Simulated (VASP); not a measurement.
# BeSiN2 at 3 levels of theory: results, times and hardware

The system is a crystal of composition BeSiN2. A run at the r²SCAN-D3(BJ) level (8 atoms, 4×4×4 k mesh) needed 89 s in VASP, with 1 MPI rank on an Intel Xeon Platinum 8488C (Sapphire Rapids).

Cell: 8 atoms, space group I-42d, edges of 4.969 Å, angles of 131.9°, 131.9° and 70.4°, 8.34 Å³ per atom. Single points with forces and stress, run with VASP 6.6.1. Settings: no spin polarisation.
- PBE (plane waves to 600 eV with PAW (Be, N, Si); 6×6×6 mesh): 58 s with 1 MPI rank on an AMD EPYC 7R13 (Zen 3); gap 3.59 eV, pressure 4.4 GPa, largest force 0.290 eV/Å
- PBEsol (plane waves to 600 eV with PAW (Be, N, Si); 6×6×6 mesh; also fields on a grid): 60 s with 1 MPI rank on an AMD EPYC 7R13 (Zen 3); gap 3.44 eV, pressure 0.7 GPa, largest force 0.260 eV/Å
- r²SCAN-D3(BJ) (plane waves to 580 eV with PAW (Be, N, Si); 4×4×4 mesh; also field gradients): 89 s with 1 MPI rank on an Intel Xeon Platinum 8488C (Sapphire Rapids); gap 4.21 eV, pressure −2.4 GPa, largest force 0.003 eV/Å

No ratio to PBE is drawn for r²SCAN-D3(BJ), since the runs differ in hardware and settings. The time of r²SCAN-D3(BJ) includes a first step with PBE, which took 21 s.

Each step of the r²SCAN-D3(BJ) run was launched with `mpirun -np 1 vasp_std > vasp.out`.

Times are wall-clock times, each measured once on a host shared with other jobs, which makes it rough. Gaps are read on the k mesh, which can miss the band edges. Results belong to these settings; their convergence is not shown here.
